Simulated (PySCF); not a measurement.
# What PBE0 and B3LYP cost for C6H13PSe

C6H13PSe (SMILES CC=C[PH](=[Se])CCC) has 21 atoms, and is taken here as neutral and with spin multiplicity 1. An NMR calculation at the B3LYP/pcSseg-1 level (232 basis functions) took 36 s in PySCF, on 1 thread of an Intel Xeon 6975P-C (Granite Rapids).

Neighbour distances include: P–Se 2.10 Å, C–P 1.81 to 1.83 Å, C–C 1.34 to 1.52 Å, P–H 1.43 Å. NMR calculations, run with PySCF 2.14.0 (with in-house routines). Settings: pcSseg-1 (232 functions); density fitting. Hardware for each run: 1 thread of an Intel Xeon 6975P-C (Granite Rapids).

| Method | Mean C shielding (ppm) | Mean H shielding (ppm) | HOMO–LUMO gap (eV) | Wall time | Notes |
| --- | --- | --- | --- | --- | --- |
| B3LYP | 114.9 | 28.65 | 4.59 | 36 s |  |
| PBE0 | 120.9 | 28.41 | 5.61 | 38 s | continuum solvent, dimethylsulfoxide |

No ratio is drawn from the two times, since the runs differ in settings.

Times are wall-clock times, each measured once on a shared host, where other jobs can slow it. The results hold for the settings shown, and need not be converged.
